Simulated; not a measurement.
# What PBE and CCSD(T) cost for PdTe2

PdTe2 has 3 atoms, and is taken here as neutral and with spin multiplicity 1. A run at the CCSD(T)/def2-TZVPP level (156 basis functions) finished in 4.0 min, on 4 threads of an Arm Neoverse V1, building on an earlier run. Every run below took under five minutes.

Neighbour distances: Te–Te 2.60 Å, Pd–Te 2.40 Å. Single points, run with an electronic-structure code. Settings: no search from other starts; core potential; started from an earlier run. Hardware for each run: 4 threads of an Arm Neoverse V1.

| Method | Basis | Energy (hartree) | Correlation energy (hartree) | HOMO–LUMO gap (eV) | Dipole (D) | Wall time | Notes |
| --- | --- | --- | --- | --- | --- | --- | --- |
| PBE-D4 | def2-TZVP (140 functions) | −664.02572 | – | – | 1.34 | 1.7 s | also forces |
| r²SCAN-D4 | def2-TZVP (140 functions) | −664.25405 | – | – | – | 3.6 s |  |
| LC-ωPBE | def2-TZVP (140 functions) | −664.04214 | – | 5.29 | – | 3.9 s |  |
| PBE0-D4 | def2-TZVP (140 functions) | −664.00912 | – | 1.29 | – | 4.8 s |  |
| r²SCANh-D4 | def2-TZVP (140 functions) | −664.20621 | – | 0.52 | – | 3.8 s |  |
| CCSD(T) | def2-TZVPP (156 functions) | −662.61334 | −1.56572 | – | – | 4.0 min | 8 frozen orbitals |

No ratio to PBE-D4/def2-TZVP is drawn for the higher levels, since the runs differ in settings.

The CCSD(T)/def2-TZVPP run was launched with `dft run in.yaml --threads 4 --pin off --events-out ev --progress --plain --max-ram 3916MiB`.

Times are wall-clock times, each measured once on a host shared with other jobs, which makes it rough. The times of the program are those of a development build of December 2026. Results belong to these settings; their convergence is not shown here.
